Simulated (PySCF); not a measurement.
# Timings for C4H4N2: B97-2 and PBE0

C4H4N2 (SMILES [CH]1C=NC=N[CH-]1) has 10 atoms, and is taken here with a charge of −1 and with spin multiplicity 2. A run at the PBE0-D3(BJ)/ma-def2-TZVP level (234 basis functions) needed 24 s in PySCF, on 1 thread of an AMD EPYC 7B13 (Zen 3).

Neighbour distances: C–N 1.33 to 1.40 Å, C–C 1.39 Å, C–H 1.10 to 1.11 Å. Single points, computed with PySCF 2.14.0 (with in-house routines). Settings: ma-def2-TZVP (234 functions); unrestricted; density fitting. Each run used 1 thread of an AMD EPYC 7B13 (Zen 3).

| Method | Energy (hartree) | Wall time |
| --- | --- | --- |
| B97-2 | −264.30684 | 24 s |
| PBE0-D3(BJ) | −264.10493 | 24 s |

The highest filled level lies above zero in at least one run, where the extra charge is then held only by the finite basis.

Each time is the wall time of a single run on a host shared with other jobs, which makes it rough. The results hold for the settings shown, and need not be converged.
